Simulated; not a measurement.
# The cost of calculations on Ga64P63

The system is a supercell of composition Ga64P63 with a charge of +1 per cell. A run at the HSE06 level (127 atoms, 1×1×1 shifted k mesh) needed 75 s, on one NVIDIA H100 GPU and 4 threads of an AMD EPYC 7R13 (Zen 3). Every run below took under five minutes.

Cell: 127 atoms, edges of 15.420 Å, angles of 60°, 20.41 Å³ per atom. Single points with forces, computed with an electronic-structure code. Settings: a 1×1×1 shifted k mesh; no spin polarisation. Hardware for each run: one NVIDIA H100 GPU and 4 threads of an AMD EPYC 7R13 (Zen 3).

| Method | Basis | Gap (eV) | Largest force (eV/Å) | Wall time |
| --- | --- | --- | --- | --- |
| r²SCAN | PAW (an earlier set), 500 eV | 1.52 | 0.175 | 4.2 s |
| HSE06 | PAW (an earlier set), 420 eV | 2.00 | 0.164 | 75 s |

No cost ratio is given, since the runs differ in settings.

Each time is the wall time of a single run on a shared host, where other jobs can slow it. Other jobs may have used the GPU too. The times of the program are those of a development build of December 2026. Gaps lie between the cell's highest filled and lowest empty level on the k mesh. Results belong to these settings; their convergence is not shown here.
